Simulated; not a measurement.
# CHCaFS: results and run times by method

CHCaFS has 5 atoms, and is taken here as neutral and with spin multiplicity 1. A run at the r²SCAN-D4/def2-SVP level (75 basis functions) finished in 3.3 s, on 1 thread of an Arm Neoverse V1. Every run below took under ten seconds.

Neighbour distances include: Ca–F 2.58 Å, Ca–C 2.42 Å, C–S 1.66 Å, C–F 1.48 Å. Single points, run with an electronic-structure code. Hardware for each run: 1 thread of an Arm Neoverse V1.
- r²SCAN-D4 (def2-SVP, 75 functions; no search from other starts): 3.3 s; energy −1213.82420 hartree
- HF (STO-3G, 33 functions): 0.24 s; energy −1199.05935 hartree

No cost ratio is given, since the runs differ in settings.

The r²SCAN-D4/def2-SVP run was launched with `dft run input.yaml --threads 1 --pin off --max-ram 2610MiB --events-out events.jsonl --progress --plain --runs-dir runs`.

Each time is the wall time of a single run on a shared host, where other jobs can slow it. The times of the program are those of a development build of December 2026. Unless noted, its times include a search for a lower state from other starts. The results hold for the settings shown, and need not be converged.
